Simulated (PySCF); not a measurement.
# C6H8O2: results and run times by method

C6H8O2 (SMILES O=COC1=CCCC1) has 16 atoms, and is taken here as neutral and with spin multiplicity 1. An NMR calculation at the B3LYP/pcSseg-1 level (176 basis functions) needed 21 s in PySCF, on 1 thread of an Arm Neoverse V2. Every run below took under a minute.

Neighbour distances: C–O 1.19 to 1.38 Å, C–C 1.33 to 1.54 Å, C–H 1.07 to 1.10 Å. NMR calculations, run with PySCF 2.14.0 (with in-house routines). Settings: pcSseg-1 (176 functions); density fitting. Hardware for each run: 1 thread of an Arm Neoverse V2.
- B3LYP: 21 s; mean C shielding 92.1 ppm, mean H shielding 28.19 ppm, HOMO–LUMO gap 6.11 eV
- B97-2: 21 s; mean C shielding 98.6 ppm, mean H shielding 28.19 ppm, HOMO–LUMO gap 6.26 eV
- PBE0 (also field gradients and fields on a grid): 28 s; mean C shielding 98.0 ppm, mean H shielding 28.07 ppm, HOMO–LUMO gap 6.57 eV

No ratio to B3LYP is drawn for PBE0, since the runs differ in settings.

Each time is the wall time of a single run on a shared host, where other jobs can slow it. The results hold for the settings shown, and need not be converged.
